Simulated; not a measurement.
BSi3H8Br: results and run times by method

BSi3H8Br (SMILES B[Si]([SiH3])([SiH3])Br) has 13 atoms, and is taken here as neutral and with spin multiplicity 1. A run at the CCSD(T)/def2-SVP level (140 basis functions) needed 24 s, on 2 threads of an Intel Xeon Platinum 8259CL (Cascade Lake). Every run below took under a minute.

Neighbour distances include: Si–Br 2.26 Å, Si–Si 2.35 Å, B–Si 1.99 Å, Si–H 1.49 to 1.50 Å. Single points, computed with an electronic-structure code. Each run used 2 threads of an Intel Xeon Platinum 8259CL (Cascade Lake).

Method   Basis                       Energy (hartree)  Correlation energy (hartree)  Wall time  Notes
MP2      def2-TZVPP (317 functions)  −3469.35828       −0.74857                      16 s       25 frozen orbitals
CCSD(T)  def2-SVP (140 functions)    −3468.66359       −0.70559                      24 s       25 frozen orbitals

No cost ratio is given, since the runs differ in settings.

Another geometry was used too. Neighbour distances include: Si–Br 2.32 Å, Si–Si 2.35 Å, B–Si 1.93 Å, Si–H 1.46 Å. Single point, computed with an electronic-structure code. Settings: def2-SVP (140 functions); no search from other starts. r²SCAN-D4 took 3.3 s on 2 threads of an Intel Xeon Platinum 8259CL (Cascade Lake). Result: energy −3471.57972 hartree, HOMO–LUMO gap 3.21 eV.

The CCSD(T)/def2-SVP run was launched with:
    dft run input.yaml --threads 2 --pin off --max-ram 5220MiB --events-out events.jsonl --progress --plain --runs-dir runs

Each time is the wall time of a single run on a shared host, where other jobs can slow it. The program was a development build of December 2026, and later builds may differ in speed. Unless noted, its times include a search for a lower state from other starts. Results belong to these settings; their convergence is not shown here.
